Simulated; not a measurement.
What PBE and CCSD(T) cost for Sr2S2

Sr2S2 has 4 atoms, and is taken here with a charge of +1 and with spin multiplicity 2. A run at the CCSD(T)/def2-TZVPP level (164 basis functions) needed 2.4 min, on 4 threads of an Arm Neoverse V2, building on an earlier run. Every run below took under five minutes.

Neighbour distances: Sr–Sr 4.28 Å, Sr–S 2.68 Å. Single points, computed with an electronic-structure code. Settings: unrestricted; no search from other starts; core potential; started from an earlier run. Hardware for each run: 4 threads of an Arm Neoverse V2.

Method     Basis                       Energy (hartree)  Correlation energy (hartree)  Wall time  Notes
BLYP-D4    def2-TZVP (140 functions)   −857.73829        –                             3.6 s
PBE-D4     def2-TZVP (140 functions)   −857.46090        –                             2.7 s
B97M-V     def2-TZVP (140 functions)   −857.62801        –                             12 s
r²SCAN-D4  def2-TZVP (140 functions)   −857.77749        –                             7.5 s
HF         def2-TZVP (140 functions)   −855.78560        –                             4.6 s
B3LYP-D4   def2-TZVP (140 functions)   −857.85621        –                             4.3 s
PBE0-D4    def2-TZVP (140 functions)   −857.50833        –                             4.3 s      also forces
ωB97X-V    def2-TZVP (140 functions)   −857.63667        –                             16 s
MP2        def2-TZVP (140 functions)   −856.42915        −0.64355                      2.5 s      10 frozen orbitals
RPA@PBE    def2-TZVP (140 functions)   −856.76982        −1.03342                      4.3 s      10 frozen orbitals
CCSD(T)    def2-TZVPP (164 functions)  −856.60422        −0.81686                      2.4 min    10 frozen orbitals

No ratio to PBE-D4/def2-TZVP is drawn for the higher levels, because of different settings or a start from an earlier run.

The CCSD(T)/def2-TZVPP run was launched with:
    dft run in.yaml --threads 4 --pin off --events-out ev --progress --plain --max-ram 3916MiB

Times are wall-clock times, each measured once on a host shared with other jobs, which makes it rough. The program was a development build of December 2026, and later builds may differ in speed. The results hold for the settings shown, and need not be converged.
